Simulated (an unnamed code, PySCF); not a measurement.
# Timings for C4H14BN: r²SCAN, CCSD(T) and more

C4H14BN (SMILES C[BH2-][NH2+]CCC) has 20 atoms, and is taken here as neutral and with spin multiplicity 1. A run at the CCSD(T)/def2-SVP level (154 basis functions) needed 32 s in the unnamed code, on 4 threads of an Arm Neoverse V1.

Neighbour distances include: C–N 1.47 Å, C–C 1.52 Å, B–N 1.64 Å, B–C 1.61 Å. Single points, run with the unnamed code. Each one ran with 4 threads of an Arm Neoverse V1.

| Method | Basis | Energy (hartree) | Correlation energy (hartree) | Wall time | Notes |
| --- | --- | --- | --- | --- | --- |
| MP2 | def2-TZVPP (382 functions) | −239.91471 | −1.06391 | 9.6 s | 6 frozen orbitals |
| CCSD(T) | def2-SVP (154 functions) | −239.57480 | −0.98405 | 32 s | 6 frozen orbitals |

No cost ratio is given, since the runs differ in settings.

Another geometry was used too. Neighbour distances include: C–N 1.46 Å, B–N 1.65 Å, C–C 1.52 to 1.53 Å, B–C 1.62 Å. TDDFT calculation with polarisability, run with PySCF 2.14.0 (with in-house routines). Settings: def2-SVPD (232 functions); density fitting; PBE0 (6 singlets and 2 triplets). Result: lowest singlet excitation 6.41 eV, HOMO–LUMO gap 7.48 eV.

Another geometry was used too. Neighbour distances include: C–N 1.46 Å, C–C 1.53 Å, B–N 1.65 Å, B–C 1.62 Å. Single point, computed with the unnamed code. Settings: def2-SVP (154 functions); no search from other starts. r²SCAN-D4 took 1.9 s on 4 threads of an Arm Neoverse V1. Result: energy −240.13397 hartree.

The CCSD(T)/def2-SVP run was launched with `dft run input.yaml --threads 4 --pin off --max-ram 7830MiB --events-out events.jsonl --progress --plain --runs-dir runs`.

Each time is the wall time of a single run on a shared host, where other jobs can slow it. The times of the unnamed code are those of a development build of December 2026. Unless noted, its times include a search for a lower state from other starts. The results hold for the settings shown, and need not be converged.
